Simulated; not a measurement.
Li3Sn at 2 levels of theory: results, times and hardware

The system is a crystal of composition Li3Sn. A relaxation of cell and atoms at the r²SCAN level (4 atoms, 12×12×12 k mesh) took 60 s, on 1 thread of an Arm Neoverse V1. Every run below took under five minutes.

Starting cell: 4 atoms, space group Pm-3m, edges of 4.108 Å, angles of 90°, 17.33 Å³ per atom. Relaxations of cell and atoms, computed with an electronic-structure code. Settings: a 12×12×12 k mesh; no spin polarisation. Hardware for each run: 1 thread of an Arm Neoverse V1.

Method  Basis        Relaxed volume (Å³/atom)  Gap (eV)  Wall time  Notes
PBE     PAW, 420 eV  18.68                     none      26 s
r²SCAN  PAW, 500 eV  18.64                     none      60 s       also fields on a grid

No cost ratio is given, since the runs differ in settings.

The r²SCAN run was launched with:
    dft run input.yaml --threads 1 --pin off --max-ram 2560MiB --backend cpu --events-out ev --progress --plain --runs-dir out

Times are wall-clock times, each measured once on a shared host, where other jobs can slow it. The program was a development build of December 2026, and later builds may differ in speed. The results hold for the settings shown, and need not be converged.
